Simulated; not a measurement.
# How long does r²SCAN take for CH5NaOSi2?

CH5NaOSi2 (SMILES O=[SiH]C[SiH2][Na]) has 10 atoms, and is taken here as neutral and with spin multiplicity 1. A run at the r²SCAN-D4/def2-SVP level (104 basis functions) finished in 1.8 s, on 2 threads of an Arm Neoverse V2. Every run below took under ten seconds.

Neighbour distances include: Na–Si 2.77 Å, Si–O 1.51 Å, Si–C 1.87 to 1.93 Å, Si–H 1.48 to 1.49 Å. Single points, computed with an electronic-structure code. Hardware for each run: 2 threads of an Arm Neoverse V2.

| Method | Basis | Energy (hartree) | Wall time | Notes |
| --- | --- | --- | --- | --- |
| r²SCAN-D4 | def2-SVP (104 functions) | −857.13484 | 1.8 s | no search from other starts |
| HF | STO-3G (42 functions) | −845.11390 | 0.16 s |  |

No ratio is drawn from the two times, since the runs differ in settings.

The r²SCAN-D4/def2-SVP run was launched with `dft run input.yaml --threads 2 --pin off --max-ram 4350MiB --events-out events.jsonl --progress --plain --runs-dir runs`.

Each time is the wall time of a single run on a shared host, where other jobs can slow it. The times of the program are those of a development build of December 2026. Unless noted, its times include a search for a lower state from other starts. Results belong to these settings; their convergence is not shown here.
